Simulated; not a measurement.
# As2Se3: results and run times by method

The system is a crystal of composition As2Se3. A run at the HSE06 level (5 atoms, 4×4×4 k mesh) needed 3.7 min, on 4 threads of an Arm Neoverse N1. Every run below took under five minutes.

Cell: 5 atoms, space group R-3m, edges of 9.419 Å, angles of 23.1°, 22.56 Å³ per atom. Single points with forces, stress and bands on a path, run with an electronic-structure code. Settings: no spin polarisation. Each one ran with 4 threads of an Arm Neoverse N1.

| Method | Basis | k mesh | Gap (eV) | Pressure (GPa) | Largest force (eV/Å) | Wall time | Notes |
| --- | --- | --- | --- | --- | --- | --- | --- |
| PBE | PAW (an earlier set), 420 eV | 8×8×8 | 0.27 | 3.0 | 0.173 | 15 s | also fields on a grid |
| r²SCAN | PAW (an earlier set), 500 eV | 8×8×8 | 0.44 | 1.6 | 0.036 | 27 s |  |
| HSE06 | PAW (an earlier set), 420 eV | 4×4×4 | 0.65 | 0.1 | 0.365 | 3.7 min | also fields on a grid |

No ratio to PBE is drawn for r²SCAN or HSE06, since the runs differ in settings.

The HSE06 run was launched with `dft run input.yaml --threads 4 --pin off --max-ram 4608MiB --backend cpu --events-out ev --progress --plain --runs-dir out`.

Times are wall-clock times, each measured once on a host shared with other jobs, which makes it rough. The times of the program are those of a development build of December 2026. Gaps are read on the k mesh, which can miss the band edges. Results belong to these settings; their convergence is not shown here.
